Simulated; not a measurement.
# CH6BKSi: results and run times by method

CH6BKSi has 10 atoms, and is taken here as neutral and with spin multiplicity 1. A run at the r²SCAN-D4/def2-SVP level (100 basis functions) finished in 1.8 s, on 2 threads of an Arm Neoverse V2. Every run below took under ten seconds.

Neighbour distances include: K–C 2.92 Å, K–B 3.52 Å, Si–C 1.96 Å, B–Si 1.98 Å. Single points, computed with an electronic-structure code. Each run used 2 threads of an Arm Neoverse V2.

| Method | Basis | Energy (hartree) | Wall time | Notes |
| --- | --- | --- | --- | --- |
| r²SCAN-D4 | def2-SVP (100 functions) | −955.62628 | 1.8 s | no search from other starts |
| HF | STO-3G (38 functions) | −943.88612 | 0.14 s |  |

No cost ratio is given, since the runs differ in settings.

The r²SCAN-D4/def2-SVP run was launched with `dft run input.yaml --threads 2 --pin off --max-ram 4350MiB --events-out events.jsonl --progress --plain --runs-dir runs`.

Each time is the wall time of a single run on a shared host, where other jobs can slow it. The times of the program are those of a development build of December 2026. Unless noted, its times include a search for a lower state from other starts. Results belong to these settings; their convergence is not shown here.
